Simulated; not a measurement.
# Timings for CdO2: PBE, PBE0 and more

CdO2 has 3 atoms, and is taken here with a charge of +1 and with spin multiplicity 2. A run at the PBE0-D4/def2-TZVP level (102 basis functions) needed 12 s, on 4 threads of an Arm Neoverse V1. Every run below took under a minute.

Neighbour distances: Cd–O 2.30 Å, O–O 1.26 Å. Single points, run with an electronic-structure code. Settings: def2-TZVP (102 functions); unrestricted; core potential. Each run used 4 threads of an Arm Neoverse V1.

| Method | Energy (hartree) | Wall time | Notes |
| --- | --- | --- | --- |
| PBE-D4 | −317.71916 | 1.1 s | no search from other starts; started from an earlier run |
| r²SCAN-D4 | −317.84157 | 2.4 s | no search from other starts; started from an earlier run |
| PBE0-D4 | −317.68910 | 12 s |  |

No ratio to PBE-D4 is drawn for r²SCAN-D4 or PBE0-D4, because of different settings or a start from an earlier run. ⟨S²⟩ of the unrestricted determinant reaches 1.57, against 0.75 for a pure spin state.

The PBE0-D4 run was launched with `dft run in.yaml --threads 4 --pin off --events-out ev --progress --plain --max-ram 3916MiB`.

Each time is the wall time of a single run on a host shared with other jobs, which makes it rough. The program was a development build of December 2026, and later builds may differ in speed. Unless noted, its times include a search for a lower state from other starts. Results belong to these settings; their convergence is not shown here.
